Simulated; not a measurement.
# GaSi2H6Cl at 4 levels of theory: results, times and hardware

GaSi2H6Cl (SMILES [SiH3][SiH2][GaH][Cl]) has 10 atoms, and is taken here as neutral and with spin multiplicity 1. A run at the CCSD(T)/def2-SVP level (116 basis functions) took 6.9 s, on 2 threads of an Intel Xeon 6975P-C (Granite Rapids). Every run below took under ten seconds.

Neighbour distances include: Ga–Cl 2.21 Å, Ga–Si 2.43 Å, Si–Si 2.36 Å, Ga–H 1.58 Å. Single points, computed with an electronic-structure code. Hardware for each run: 2 threads of an Intel Xeon 6975P-C (Granite Rapids).
- PBE0 (def2-TZVPD, 240 functions; also forces): 8.7 s; energy −2967.07343 hartree, HOMO–LUMO gap 5.55 eV, dipole 2.28 D
- MP2 (def2-TZVPP, 258 functions; 24 frozen orbitals): 5.4 s; energy −2964.85933 hartree, correlation energy −0.66519 hartree
- CCSD(T) (def2-SVP, 116 functions; 24 frozen orbitals): 6.9 s; energy −2964.19812 hartree, correlation energy −0.61410 hartree

No ratio to PBE0/def2-TZVPD is drawn for MP2/def2-TZVPP or CCSD(T)/def2-SVP, since the runs differ in settings.

Another geometry was used too. Neighbour distances include: Ga–Cl 2.10 Å, Ga–Si 2.41 Å, Si–Si 2.34 Å, Ga–H 1.64 Å. Single point, computed with an electronic-structure code. Settings: def2-SVP (116 functions); no search from other starts. r²SCAN-D4 took 1.4 s on 2 threads of an Intel Xeon 6975P-C (Granite Rapids). Result: energy −2967.02394 hartree, HOMO–LUMO gap 4.18 eV.

The CCSD(T)/def2-SVP run was launched with `dft run input.yaml --threads 2 --pin off --max-ram 4350MiB --events-out events.jsonl --progress --plain --runs-dir runs`.

Times are wall-clock times, each measured once on a host shared with other jobs, which makes it rough. The program was a development build of December 2026, and later builds may differ in speed. Unless noted, its times include a search for a lower state from other starts. Results belong to these settings; their convergence is not shown here.
